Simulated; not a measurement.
# What HF and PBE0 cost for SnPH5Cl2

SnPH5Cl2 has 9 atoms, and is taken here as neutral and with spin multiplicity 1. A geometry optimisation at the PBE0/def2-SVP level (105 basis functions) finished in 47 s, on 2 threads of an Arm Neoverse V2. Every run below took under five minutes.

Neighbour distances at the start: Sn–Cl 2.35 Å, Sn–H 1.70 to 1.73 Å, P–H 1.42 to 1.43 Å. No bond of normal length joins SnH2Cl2 and PH3, which come within 1.87 Å. Geometry optimisation, computed with an electronic-structure code. Settings: def2-SVP (105 functions); core potential. PBE0 took 47 s on 2 threads of an Arm Neoverse V2. Result: energy −1478.27715 hartree, dipole 3.40 D.

Neighbour distances at the start: Sn–Cl 2.34 to 2.35 Å, Sn–H 1.69 to 1.72 Å, P–H 1.41 to 1.42 Å. No bond of normal length joins SnH2Cl2 and PH3, which come within 1.88 Å. Geometry optimisation, computed with an electronic-structure code. Settings: def2-SVP (105 functions); core potential. HF took 78 s on 2 threads of an Intel Xeon Platinum 8259CL (Cascade Lake). Result: energy −1475.66271 hartree, dipole 2.72 D.

The PBE0 run was launched with `dft run input.yaml --threads 2 --pin off --max-ram 3072MiB --backend cpu --events-out ev --progress --plain --runs-dir out`.

Times are wall-clock times, each measured once on a host shared with other jobs, which makes it rough. The program was a development build of December 2026, and later builds may differ in speed. Unless noted, its times include a search for a lower state from other starts. Results belong to these settings; their convergence is not shown here.
